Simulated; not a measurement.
# Timings for RuS2: PBE and r²SCAN

The system is a crystal of composition RuS2. A run at the r²SCAN level (3 atoms, 12×12×8 k mesh) took 37 s, on 2 threads of an Arm Neoverse V2. Every run below took under a minute.

Cell: 3 atoms, space group P-3m1, edges of 3.436, 3.436 and 5.159 Å, angles of 90°, 90° and 120°, 17.59 Å³ per atom. Single points with forces and stress, computed with an electronic-structure code. Settings: a 12×12×8 k mesh. Each run used 2 threads of an Arm Neoverse V2.

| Method | Basis | Gap (eV) | Pressure (GPa) | Largest force (eV/Å) | Net moment (μB) | Wall time | Notes |
| --- | --- | --- | --- | --- | --- | --- | --- |
| PBE | PAW, 420 eV | none | −0.6 | 0.085 | – | 2.5 s | no spin polarisation |
| r²SCAN | PAW, 500 eV | none | −0.4 | 0.015 | 1.29 | 37 s | spin-polarised; also populations and fields on a grid |

No ratio is drawn from the two times, since the runs differ in settings.

The r²SCAN run was launched with `dft run input.yaml --threads 2 --pin off --max-ram 2662MiB --backend cpu --events-out ev --progress --plain --runs-dir out`.

Each time is the wall time of a single run on a shared host, where other jobs can slow it. The program was a development build of December 2026, and later builds may differ in speed. With spin, its times can include a search for a lower state. The results hold for the settings shown, and need not be converged.
